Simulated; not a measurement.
# C5H4O2S: results and run times by method

C5H4O2S (SMILES O=c1cccc(S)o1) has 12 atoms, and is taken here as neutral and with spin multiplicity 1. A run at the CCSD(T)/def2-SVP level (136 basis functions) needed 7.8 s, on 4 threads of an AMD EPYC 9R45 (Zen 5). Every run below took under ten seconds.

Neighbour distances include: C–S 1.76 Å, C–O 1.20 to 1.46 Å, C–C 1.37 to 1.44 Å, S–H 1.35 Å. Single points, computed with an electronic-structure code. Each one ran with 4 threads of an AMD EPYC 9R45 (Zen 5).

| Method | Basis | Energy (hartree) | Correlation energy (hartree) | Wall time | Notes |
| --- | --- | --- | --- | --- | --- |
| MP2 | def2-TZVPP (315 functions) | −740.45656 | −1.40979 | 3.3 s | 12 frozen orbitals |
| CCSD(T) | def2-SVP (136 functions) | −739.73247 | −1.21967 | 7.8 s | 12 frozen orbitals |

No cost ratio is given, since the runs differ in settings.

Another geometry was used too. Neighbour distances include: C–S 1.75 Å, C–O 1.20 to 1.40 Å, C–C 1.36 to 1.44 Å, S–H 1.33 Å. Single point, computed with an electronic-structure code. Settings: def2-SVP (136 functions); no search from other starts. r²SCAN-D4 took 0.62 s on 4 threads of an AMD EPYC 9R45 (Zen 5). Result: energy −740.98069 hartree.

The CCSD(T)/def2-SVP run was launched with `dft run input.yaml --threads 4 --pin off --max-ram 7830MiB --events-out events.jsonl --progress --plain --runs-dir runs`.

Each time is the wall time of a single run on a host shared with other jobs, which makes it rough. The program was a development build of December 2026, and later builds may differ in speed. Unless noted, its times include a search for a lower state from other starts. The results hold for the settings shown, and need not be converged.
